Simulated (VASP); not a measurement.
# EuIr2Si2: results and run times by method

The system is a periodic cell of composition EuIr2Si2. A run at the r²SCAN level (5 atoms, 5×5×4 shifted k mesh) finished in 35 min in VASP, with 1 MPI rank on an AMD EPYC (Zen 5).

Cell: 5 atoms, space group P1, edges of 4.069, 4.056 and 5.815 Å, angles of 69.7°, 69.6° and 90°, 16.72 Å³ per atom. Single points with forces, stress and populations, run with VASP 6.6.1. Settings: a 5×5×4 shifted k mesh; spin-polarised.
- PBEsol (plane waves to 600 eV with PAW (Eu, Ir, Si); also fields on a grid): 13 min with 1 MPI rank on an Intel Xeon Platinum 8481C (Sapphire Rapids); no gap, pressure 13.6 GPa, largest force 4.515 eV/Å, net moment 6.77 μB
- r²SCAN (plane waves to 800 eV with PAW (Eu, Ir, Si)): 35 min with 1 MPI rank on an AMD EPYC (Zen 5); no gap, pressure 17.3 GPa, largest force 4.465 eV/Å, net moment 6.86 μB

No ratio is drawn from the two times, since the runs differ in hardware and settings. The forces show that the atoms are well away from equilibrium. The time of r²SCAN includes a first step with PBE, which took 10 min.

Each step of the r²SCAN run was launched with `mpirun -np 1 vasp_std > vasp.out`.

Each time is the wall time of a single run on a host shared with other jobs, which makes it rough. Results belong to these settings; their convergence is not shown here.
